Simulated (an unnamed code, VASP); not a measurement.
Al4Si4C4N4 at 3 levels of theory: results, times and hardware

The system is an interface cell of composition Al4Si4C4N4, run at the HSE06 level (16 atoms, 3×4×1 k mesh) in the unnamed code, on one NVIDIA GB300 GPU and 8 threads of an Arm Neoverse V2.

Cell: 16 atoms, edges of 5.048, 3.076 and 10.723 Å, angles of 90°. Single points with forces, populations and analysis of states, computed with the unnamed code. Settings: a 3×4×1 k mesh; no spin polarisation. Hardware for each run: one NVIDIA GB300 GPU and 8 threads of an Arm Neoverse V2.

Method  Basis        Gap (eV)  Largest force (eV/Å)
r²SCAN  PAW, 500 eV  3.44      0.054
HSE06   PAW, 420 eV  4.00      0.052

The cell is the same as above. Single points with forces and stress, computed with VASP 6.6.1. Settings: no spin polarisation. Each run used 1 MPI rank on an Intel Xeon.

Method  Basis                       k mesh  Gap (eV)  Largest force (eV/Å)  Wall time  Notes
PBEsol  PAW (Al, C, N, Si), 520 eV  4×6×2   2.71      0.012                 2.3 min
r²SCAN  PAW (Al, C, N, Si), 580 eV  3×4×1   3.44      0.058                 2.5 min
HSE06   PAW (Al, C, N, Si), 520 eV  3×4×1   4.01      0.066                 13 min     PRECFOCK = Fast

No ratio to PBEsol is drawn for r²SCAN or HSE06, since the runs differ in settings. The times of r²SCAN and HSE06 include a first step with PBE, which took 47 s and 37 s.

The HSE06 (unnamed code) run was launched with:
    dft run in.yaml --threads 8 --pin off --max-ram 76000MiB --runs-dir r --events-out ev --progress --plain --backend cuda --devices 0,

Each time is the wall time of a single run on a host shared with other jobs, which makes it rough. Other jobs may have used the GPU too. The unnamed code was a development build of December 2026. Gaps lie between the cell's highest filled and lowest empty level on the k mesh. Results belong to these settings; their convergence is not shown here.
